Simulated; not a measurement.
# How long does r²SCAN take for CH8AlNSi?

CH8AlNSi has 12 atoms, and is taken here as neutral and with spin multiplicity 1. A run at the r²SCAN-D4/def2-SVP level (104 basis functions) finished in 1.7 s, on 2 threads of an Intel Xeon at 2.7 GHz. Every run below took under ten seconds.

Neighbour distances include: Al–Si 2.54 Å, Si–N 1.77 Å, Al–N 2.17 Å, C–N 1.45 Å. Single points, run with an electronic-structure code. Each run used 2 threads of an Intel Xeon at 2.7 GHz.

| Method | Basis | Energy (hartree) | Wall time | Notes |
| --- | --- | --- | --- | --- |
| r²SCAN-D4 | def2-SVP (104 functions) | −629.17960 | 1.7 s | no search from other starts |
| HF | STO-3G (36 functions) | −620.35526 | 0.22 s |  |

No ratio is drawn from the two times, since the runs differ in settings.

The r²SCAN-D4/def2-SVP run was launched with `dft run input.yaml --threads 2 --pin off --max-ram 4350MiB --events-out events.jsonl --progress --plain --runs-dir runs`.

Each time is the wall time of a single run on a shared host, where other jobs can slow it. The program was a development build of December 2026, and later builds may differ in speed. Unless noted, its times include a search for a lower state from other starts. Results belong to these settings; their convergence is not shown here.
